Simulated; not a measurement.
# Ca3PN: results and run times by method

The system is a crystal of composition Ca3PN. A run at the HSE06 level (5 atoms, 4×4×4 k mesh) needed 47 s, on one NVIDIA H100 GPU and 2 threads of an AMD EPYC 7R13 (Zen 3).

Cell: 5 atoms, space group Pm-3m, edges of 4.699 Å, angles of 90°, 20.76 Å³ per atom. Single points with bands on a path, computed with an electronic-structure code. Settings: a 4×4×4 k mesh; no spin polarisation.
- PBE (plane waves to 420 eV with PAW; also Wannier functions): 8.2 s on 2 threads of an AMD EPYC 7R13 (Zen 3); gap 0.79 eV
- r²SCAN (plane waves to 500 eV with PAW; also Wannier functions): 13 s on 2 threads of an AMD EPYC 7R13 (Zen 3); gap 1.14 eV
- HSE06 (plane waves to 420 eV with PAW; also forces, stress and fields on a grid): 47 s on one NVIDIA H100 GPU and 2 threads of an AMD EPYC 7R13 (Zen 3); gap 1.63 eV, pressure 0.1 GPa

No ratio to PBE is drawn for r²SCAN or HSE06, since the runs differ in hardware or settings. The gap is 0.84 eV wider with HSE06 than with PBE.

Starting cell: 5 atoms, space group Pm-3m, edges of 4.712 Å, angles of 90°, 20.92 Å³ per atom. Relaxation of cell and atoms, computed with an electronic-structure code. Further output: DOS, Bader charges, populations and fields on a grid. Settings: plane waves to 500 eV with PAW; a 7×7×7 k mesh; no spin polarisation; started from an earlier run. r²SCAN took 52 s on 2 threads of an Arm Neoverse V2. Result: relaxed volume 29.10 Å³/atom, no gap.

The r²SCAN (relaxation) run was launched with `dft run input.yaml --threads 2 --pin off --max-ram 3584MiB --backend cpu --events-out ev --progress --plain --runs-dir out`.

Times are wall-clock times, each measured once on a shared host, where other jobs can slow it. Other jobs may have used the GPU too. The times of the program are those of a development build of December 2026. Gaps are read on the k mesh, which can miss the band edges. Results belong to these settings; their convergence is not shown here.
